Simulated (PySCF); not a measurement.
# Timings for CH4Cl2SeSi: HF, MP2 and more

CH4Cl2SeSi (SMILES C[Se][SiH](Cl)Cl) has 9 atoms, and is taken here as neutral and with spin multiplicity 1. A run at the MP2/6-311G** level (164 basis functions) needed 78 s in PySCF, on 1 thread of an Arm Neoverse V2.

Neighbour distances include: Si–Se 2.24 Å, C–Se 1.96 Å, Si–Cl 2.04 to 2.05 Å, Si–H 1.48 Å. Single points, computed with PySCF 2.14.0. Each run used 1 thread of an Arm Neoverse V2.

| Method | Basis | Energy (hartree) | Correlation energy (hartree) | HOMO–LUMO gap (eV) | Dipole (D) | Wall time | Notes |
| --- | --- | --- | --- | --- | --- | --- | --- |
| HF | def2-SVP (120 functions) | −3647.39314 | – | 12.87 | 2.43 | 13 s | also forces |
| B3LYP | 6-31G* (115 functions) | −3651.81992 | – | 6.14 | 2.60 | 69 s | Cartesian functions; also forces |
| PBE0 | def2-SVP (120 functions) | −3650.62654 | – | 6.70 | 2.22 | 55 s | also forces |
| B2PLYP | 6-31G* (108 functions) | −3650.85374 | – | – | – | 35 s | 25 frozen orbitals |
| MP2 | 6-311G** (164 functions) | −3648.86595 | −0.78150 | – | – | 78 s | 25 frozen orbitals; also forces |

With matching settings and hardware, PBE0/def2-SVP took about 4.1 times as long as HF/def2-SVP. No ratio to HF/def2-SVP is drawn for B3LYP/6-31G*, B2PLYP/6-31G* or MP2/6-311G**, since the runs differ in settings.

The MP2/6-311G** run was launched with `OMP_NUM_THREADS=1 python calc.py`.

Each time is the wall time of a single run on a host shared with other jobs, which makes it rough. The results hold for the settings shown, and need not be converged.
